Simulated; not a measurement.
# The cost of calculations on C2H7BO2S

C2H7BO2S (SMILES BSC(O)OC) has 13 atoms, and is taken here as neutral and with spin multiplicity 1. A run at the CCSD(T)/def2-TZVPP level (295 basis functions) took 14 s, on one NVIDIA H100 GPU and 2 threads of an AMD EPYC 7R13 (Zen 3). Every run below took under a minute.

Neighbour distances include: C–S 1.88 Å, B–S 1.75 Å, C–O 1.37 to 1.41 Å, O–H 0.96 Å. Single points, run with an electronic-structure code. Each one ran with one NVIDIA H100 GPU and 2 threads of an AMD EPYC 7R13 (Zen 3).

| Method | Basis | Energy (hartree) | Correlation energy (hartree) | HOMO–LUMO gap (eV) | Dipole (D) | Wall time | Notes |
| --- | --- | --- | --- | --- | --- | --- | --- |
| PBE-D4 | def2-TZVPP (295 functions) | −653.55584 | – | 4.40 | 1.79 | 6.0 s | also forces |
| r²SCAN-D4 | def2-TZVPP (295 functions) | −653.86219 | – | 4.97 | 1.76 | 4.5 s | also forces |
| B3LYP-D4 | def2-TZVPP (295 functions) | −654.06885 | – | 6.27 | 1.70 | 7.0 s | also forces |
| PBE0-D4 | def2-TZVPP (295 functions) | −653.60258 | – | 6.67 | – | 4.0 s |  |
| ωB97X-V | def2-TZVPP (295 functions) | −653.88738 | – | 11.12 | – | 13 s |  |
| B2PLYP | def2-TZVPP (295 functions) | −653.69949 | – | – | – | 9.0 s | 10 frozen orbitals |
| MP2 | def2-QZVPP (565 functions) | −653.06482 | −1.18182 | – | – | 6.5 s | 10 frozen orbitals |
| CCSD(T) | def2-TZVPP (295 functions) | −653.05422 | −1.19423 | – | – | 14 s | 10 frozen orbitals |

No ratio to PBE-D4/def2-TZVPP is drawn for the higher levels, because of different settings or a GPU on a shared host.

The CCSD(T)/def2-TZVPP run was launched with `dft run in.yaml --threads 2 --pin off --events-out ev --progress --plain --max-ram 32768MiB --backend cuda --devices 0, --max-vram 18GiB`.

Each time is the wall time of a single run on a host shared with other jobs, which makes it rough. Other jobs may have used the GPU too. The program was a development build of December 2026, and later builds may differ in speed. Unless noted, its times include a search for a lower state from other starts. Results belong to these settings; their convergence is not shown here.
